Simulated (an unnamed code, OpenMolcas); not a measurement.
# C2Cl4: CCSD(T) and B3LYP

C2Cl4 has 6 atoms, and is taken here with a charge of −1 and with spin multiplicity 2. A run at the B3LYP/ANO-RCC-VTZP level (196 basis functions) finished in 4.3 min in the unnamed code, on 4 threads of an Arm Neoverse V1.

Neighbour distances: C–Cl 1.71 Å, C–C 1.34 Å. Single point, run with OpenMolcas 26.06. Settings: 6-31G (70 functions); restricted open-shell; CCSD(T) (22 frozen orbitals). Result: energy −1913.78193 hartree.

Another geometry was used too. Neighbour distances: C–Cl 1.70 Å, C–C 1.34 Å. Single point with forces, run with the unnamed code. Settings: ANO-RCC-VTZP (196 functions); unrestricted. B3LYP took 4.3 min on 4 threads of an Arm Neoverse V1. Result: energy −1922.83122 hartree.

The B3LYP/ANO-RCC-VTZP run was launched with `dft run in.yaml --threads 4 --pin off --events-out ev --progress --plain --max-ram 10444MiB`.

Times are wall-clock times, each measured once on a shared host, where other jobs can slow it. The unnamed code was a development build of December 2026, and later builds may differ in speed. Unless noted, its times include a search for a lower state from other starts. Results belong to these settings; their convergence is not shown here.
